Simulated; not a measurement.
# CH4AlClOSe: results and run times by method

CH4AlClOSe has 9 atoms, and is taken here as neutral and with spin multiplicity 1. A run at the CCSD(T)/def2-TZVPP level (250 basis functions) took 2.6 min, on 4 threads of an Intel Xeon Platinum 8259CL (Cascade Lake).

Neighbour distances include: Al–Se 2.44 Å, C–Cl 1.73 Å, Al–C 2.03 Å, C–O 1.30 Å. Single points, computed with an electronic-structure code. Each one ran with 4 threads of an Intel Xeon Platinum 8259CL (Cascade Lake).

| Method | Basis | Energy (hartree) | Correlation energy (hartree) | HOMO–LUMO gap (eV) | Dipole (D) | Wall time | Notes |
| --- | --- | --- | --- | --- | --- | --- | --- |
| LDA | def2-TZVPP (250 functions) | −3213.10987 | – | 2.41 | – | 1.6 s |  |
| revPBE-D4 | def2-TZVPP (250 functions) | −3219.63175 | – | 2.52 | – | 2.5 s |  |
| B97M-V | def2-TZVPP (250 functions) | −3219.34281 | – | 2.91 | – | 8.5 s |  |
| r²SCAN-D4 | def2-TZVPP (250 functions) | −3219.85189 | – | 2.83 | 3.91 | 5.0 s | also forces |
| HSE06-D4 | def2-TZVPP (250 functions) | −3219.28625 | – | 3.56 | – | 4.8 s |  |
| PBE0-D4 | def2-TZVPP (250 functions) | −3219.30260 | – | 4.32 | – | 4.4 s |  |
| r²SCAN0-D4 | def2-TZVPP (250 functions) | −3219.81398 | – | 4.55 | – | 6.0 s |  |
| B2PLYP | def2-TZVPP (250 functions) | −3219.25957 | – | – | – | 7.5 s | 21 frozen orbitals |
| MP2 | def2-QZVPP (463 functions) | −3217.74369 | −1.30820 | – | – | 29 s | 21 frozen orbitals |
| RPA@PBE | def2-TZVPP (250 functions) | −3217.82042 | −1.53837 | – | – | 5.5 s | 21 frozen orbitals |
| CCSD(T) | def2-TZVPP (250 functions) | −3217.39573 | −1.03257 | – | – | 2.6 min | 21 frozen orbitals |

With matching settings and hardware, B2PLYP/def2-TZVPP took about 4.6 times as long as LDA/def2-TZVPP, RPA@PBE/def2-TZVPP about 3.3 times and CCSD(T)/def2-TZVPP about 93 times. No ratio to LDA/def2-TZVPP is drawn for r²SCAN-D4/def2-TZVPP or MP2/def2-QZVPP, since the runs differ in settings.

The CCSD(T)/def2-TZVPP run was launched with `dft run in.yaml --threads 4 --pin off --events-out ev --progress --plain --max-ram 10444MiB`.

Times are wall-clock times, each measured once on a shared host, where other jobs can slow it. The times of the program are those of a development build of December 2026. Unless noted, its times include a search for a lower state from other starts. Results belong to these settings; their convergence is not shown here.
